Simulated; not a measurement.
CH5BGe at 2 levels of theory: results, times and hardware

CH5BGe (SMILES [CH2][BH][GeH2+]) has 8 atoms, and is taken here with a charge of +1 and with spin multiplicity 2. A run at the r²SCAN-D4/def2-SVP level (85 basis functions) took 1.1 s, on 2 threads of an Intel Xeon 6975P-C (Granite Rapids).

Neighbour distances include: B–Ge 2.07 Å, B–C 1.46 Å, Ge–H 1.55 Å, C–H 1.08 to 1.09 Å. Single points, computed with an electronic-structure code. Settings: unrestricted. Hardware for each run: 2 threads of an Intel Xeon 6975P-C (Granite Rapids).

Method     Basis                    Energy (hartree)  Wall time  Notes
r²SCAN-D4  def2-SVP (85 functions)  −2142.21658       1.1 s      no search from other starts
HF         STO-3G (33 functions)    −2116.16290       0.16 s

No cost ratio is given, since the runs differ in settings.

The r²SCAN-D4/def2-SVP run was launched with:
    dft run input.yaml --threads 2 --pin off --max-ram 4350MiB --events-out events.jsonl --progress --plain --runs-dir runs

Times are wall-clock times, each measured once on a shared host, where other jobs can slow it. The times of the program are those of a development build of December 2026. Unless noted, its times include a search for a lower state from other starts. The results hold for the settings shown, and need not be converged.
